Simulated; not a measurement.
# BeHO at 10 levels of theory: results, times and hardware

BeHO has 3 atoms, and is taken here as neutral and with spin multiplicity 4, which need not be its ground state. A run at the CCSD(T)/def2-QZVPP level (123 basis functions) took 34 s, on 4 threads of an Arm Neoverse V1. Every run below took under a minute.

Neighbour distances: Be–O 1.38 Å, O–H 0.94 Å. Single points, computed with an electronic-structure code.

| Method | Basis | Energy (hartree) | Correlation energy (hartree) | Wall time | Hardware | Notes |
| --- | --- | --- | --- | --- | --- | --- |
| PBE | cc-pVDZ (33 functions) | −90.16346 | – | 2.1 s | 1 thread, AMD EPYC 7R13 (Zen 3) | unrestricted |
| r²SCAN | cc-pVDZ (33 functions) | −90.23787 | – | 4.1 s | 1 thread, AMD EPYC 7R13 (Zen 3) | unrestricted |
| HF | cc-pVDZ (33 functions) | −89.86370 | – | 0.28 s | 1 thread, AMD EPYC 7R13 (Zen 3) | unrestricted |
| B3LYP | cc-pVDZ (33 functions) | −90.28580 | – | 1.1 s | 1 thread, AMD EPYC 7R13 (Zen 3) | unrestricted |
| PBE0 | cc-pVDZ (33 functions) | −90.17718 | – | 0.52 s | 1 thread, AMD EPYC 7R13 (Zen 3) | unrestricted |
| ωB97M-V | cc-pVDZ (33 functions) | −90.23413 | – | 6.0 s | 1 thread, AMD EPYC 7R13 (Zen 3) | unrestricted |
| B2PLYP | cc-pVDZ (33 functions) | −90.19478 | – | 1.9 s | 1 thread, AMD EPYC 7R13 (Zen 3) | 2 frozen orbitals; unrestricted |
| RPA@PBE | cc-pVDZ (33 functions) | −90.14317 | −0.28908 | 3.9 s | 1 thread, AMD EPYC 7R13 (Zen 3) | 2 frozen orbitals; unrestricted |
| CCSD(T) | cc-pVDZ (33 functions) | −90.04069 | −0.17699 | 1.7 s | 1 thread, AMD EPYC 7R13 (Zen 3) | 2 frozen orbitals; unrestricted |
| CCSD(T) | def2-QZVPP (123 functions) | −90.15223 | −0.24503 | 34 s | 4 threads, Arm Neoverse V1 | 2 frozen orbitals; unrestricted |
| full CI | 6-31G (20 functions) | −89.93301 | – | 59 s | 1 thread, Arm Neoverse V2 | 2 frozen orbitals; restricted open-shell |

No ratio to PBE/cc-pVDZ is drawn for the higher levels, because of different hardware or settings or searches for a lower state.

The CCSD(T)/def2-QZVPP run was launched with `dft run in.yaml --threads 4 --pin off --events-out ev --progress --plain --max-ram 9574MiB`.

Times are wall-clock times, each measured once on a host shared with other jobs, which makes it rough. The times of the program are those of a development build of December 2026. Unless noted, its times include a search for a lower state from other starts. Results belong to these settings; their convergence is not shown here.
